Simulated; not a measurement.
# Timings for C2H6Cl3GaSe: PBE, CCSD(T) and more

C2H6Cl3GaSe has 13 atoms, and is taken here as neutral and with spin multiplicity 1. A run at the CCSD(T)/def2-SVP level (176 basis functions) needed 92 s, on 4 threads of an Arm Neoverse V1, building on an earlier run. Every run below took under five minutes.

Neighbour distances: Ga–Se 2.53 Å, Ga–Cl 2.16 to 2.18 Å, C–Se 1.95 Å, C–H 1.10 Å. Single points, run with an electronic-structure code. Settings: no search from other starts. Hardware for each run: 4 threads of an Arm Neoverse V1.

| Method | Basis | Energy (hartree) | Correlation energy (hartree) | HOMO–LUMO gap (eV) | Dipole (D) | Wall time | Notes |
| --- | --- | --- | --- | --- | --- | --- | --- |
| PBE-D4 | def2-TZVP (305 functions) | −5785.78927 | – | 5.21 | – | 5.5 s | started from an earlier run |
| revPBE-D4 | def2-TZVP (305 functions) | −5786.52239 | – | 5.28 | – | 5.5 s | started from an earlier run |
| r²SCAN-D4 | def2-TZVP (305 functions) | −5786.95320 | – | 5.79 | – | 12 s | started from an earlier run |
| B3LYP-D4 | def2-TZVP (305 functions) | −5787.26288 | – | 6.84 | – | 14 s | started from an earlier run |
| LC-ωPBE | def2-TZVP (305 functions) | −5786.10034 | – | 12.17 | – | 8.0 s | started from an earlier run |
| PBE0-D4 | def2-TZVP (305 functions) | −5786.03339 | – | 7.37 | 6.43 | 20 s | started from an earlier run; also forces |
| B2PLYP | 6-31G* (158 functions) | −5785.10892 | – | – | – | 18 s | 35 frozen orbitals; also forces |
| MP2 | def2-TZVP (305 functions) | −5782.49666 | −1.40202 | – | – | 13 s | 35 frozen orbitals; started from an earlier run |
| RPA@PBE | def2-TZVP (305 functions) | −5783.22959 | −2.24135 | – | – | 14 s | 35 frozen orbitals; started from an earlier run |
| CCSD(T) | def2-SVP (176 functions) | −5781.21849 | −1.22732 | – | – | 92 s | 35 frozen orbitals; started from an earlier run |

No ratio to PBE-D4/def2-TZVP is drawn for the higher levels, because of different settings or a start from an earlier run.

The CCSD(T)/def2-SVP run was launched with `dft run in.yaml --threads 4 --pin off --events-out ev --progress --plain --max-ram 4787MiB`.

Each time is the wall time of a single run on a shared host, where other jobs can slow it. The times of the program are those of a development build of December 2026. The results hold for the settings shown, and need not be converged.
